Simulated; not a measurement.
# Timings for B8N8H22: PBE, PBE0 and more

B8N8H22 has 38 atoms, and is taken here with a charge of +1 and with spin multiplicity 2. A run at the PBE0-D4/def2-TZVP level (628 basis functions) needed 24 s, on one NVIDIA H100 GPU and 2 threads of an AMD EPYC 7R13 (Zen 3). Every run below took under a minute.

Neighbour distances: B–N 1.56 to 1.61 Å, N–H 1.03 Å, B–H 1.23 to 1.24 Å. Single points, run with an electronic-structure code. Settings: def2-TZVP (628 functions); unrestricted; no search from other starts; density fitting. Each one ran with one NVIDIA H100 GPU and 2 threads of an AMD EPYC 7R13 (Zen 3).

| Method | Energy (hartree) | Wall time | Notes |
| --- | --- | --- | --- |
| PBE-D4 | −649.72082 | 19 s | started from an earlier run |
| PBE0-D4 | −649.79850 | 24 s |  |
| r²SCAN0-D4 | −650.12949 | 22 s | started from an earlier run |

No ratio to PBE-D4 is drawn for PBE0-D4 or r²SCAN0-D4, because of different settings or a start from an earlier run.

The PBE0-D4 run was launched with `dft run in.yaml --threads 2 --pin off --events-out ev --progress --plain --max-ram 32768MiB --backend cuda --devices 0, --max-vram 18GiB`.

Each time is the wall time of a single run on a host shared with other jobs, which makes it rough. Other jobs may have used the GPU too. The program was a development build of December 2026, and later builds may differ in speed. The results hold for the settings shown, and need not be converged.
